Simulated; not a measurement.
# What PBE and HSE06 cost for InGa3N4

The system is a crystal of composition InGa3N4. A run at the HSE06 level (8 atoms, 6×6×2 k mesh) finished in 5.1 min, on 4 threads of an Intel Xeon at 2.5 GHz (Skylake/Cascade Lake). Every run below took under ten minutes.

Cell: 8 atoms, space group P3m1, edges of 3.267, 3.267 and 10.718 Å, angles of 90°, 90° and 120°, 12.38 Å³ per atom. Single points with forces, stress and bands on a path, computed with an electronic-structure code. Settings: no spin polarisation. Each one ran with 4 threads of an Intel Xeon at 2.5 GHz (Skylake/Cascade Lake).
- PBE (plane waves to 420 eV with PAW; 12×12×4 mesh; also fields on a grid): 30 s; gap 0.74 eV, pressure 5.5 GPa, largest force 0.128 eV/Å
- r²SCAN (plane waves to 500 eV with PAW; 12×12×4 mesh): 42 s; gap 1.07 eV, pressure 0.0 GPa, largest force 0.003 eV/Å
- HSE06 (plane waves to 420 eV with PAW; 6×6×2 mesh): 5.1 min; gap 1.86 eV, pressure −0.5 GPa, largest force 0.225 eV/Å
- PBE0 (plane waves to 420 eV with PAW; 6×6×2 mesh): 5.0 min; gap 2.54 eV, pressure −0.7 GPa, largest force 0.228 eV/Å

No ratio to PBE is drawn for r²SCAN, HSE06 or PBE0, since the runs differ in settings.

Starting cell: 8 atoms, space group P3m1, edges of 3.306, 3.306 and 10.825 Å, angles of 90°, 90° and 120°, 12.80 Å³ per atom. Relaxations of cell and atoms, run with an electronic-structure code. Settings: a 12×12×4 k mesh; no spin polarisation. Each run used 2 threads of an Intel Xeon at 2.5 GHz (Skylake/Cascade Lake).
- PBE (plane waves to 420 eV with PAW): 1.8 min; relaxed volume 12.80 Å³/atom, gap 0.59 eV
- r²SCAN (plane waves to 500 eV with PAW; also fields on a grid): 6.0 min; relaxed volume 12.38 Å³/atom, gap 1.07 eV

No cost ratio is given, since the runs differ in settings.

The HSE06 run was launched with `dft run input.yaml --threads 4 --pin off --max-ram 5529MiB --backend cpu --events-out ev --progress --plain --runs-dir out`.

Each time is the wall time of a single run on a shared host, where other jobs can slow it. The times of the program are those of a development build of December 2026. Gaps are read on the k mesh, which can miss the band edges. Results belong to these settings; their convergence is not shown here.
